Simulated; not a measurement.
# What HSE06 and RPA@PBE0 cost for C2H8BSb

C2H8BSb has 12 atoms, and is taken here with a charge of −1 and with spin multiplicity 2. A run at the RPA@PBE0/def2-SVPD level (156 basis functions) needed 7.0 s, on 4 threads of an Arm Neoverse V1. Every run below took under ten seconds.

Neighbour distances: B–Sb 2.25 Å, B–C 1.56 Å, Sb–H 1.71 Å, C–H 1.09 to 1.10 Å. Single points, run with an electronic-structure code. Settings: unrestricted; core potential. Hardware for each run: 4 threads of an Arm Neoverse V1.

| Method | Basis | Energy (hartree) | Correlation energy (hartree) | Wall time | Notes |
| --- | --- | --- | --- | --- | --- |
| HSE06 | def2-mTZVP (117 functions) | −345.97776 | – | 3.6 s |  |
| RPA@PBE0 | def2-SVPD (156 functions) | −345.03959 | −0.86378 | 7.0 s | 7 frozen orbitals; no search from other starts |

No cost ratio is given, since the runs differ in settings.

The RPA@PBE0/def2-SVPD run was launched with `dft run in.yaml --threads 4 --pin off --events-out ev --progress --plain --max-ram 10444MiB`.

Each time is the wall time of a single run on a host shared with other jobs, which makes it rough. The times of the program are those of a development build of December 2026. Unless noted, its times include a search for a lower state from other starts. The results hold for the settings shown, and need not be converged.
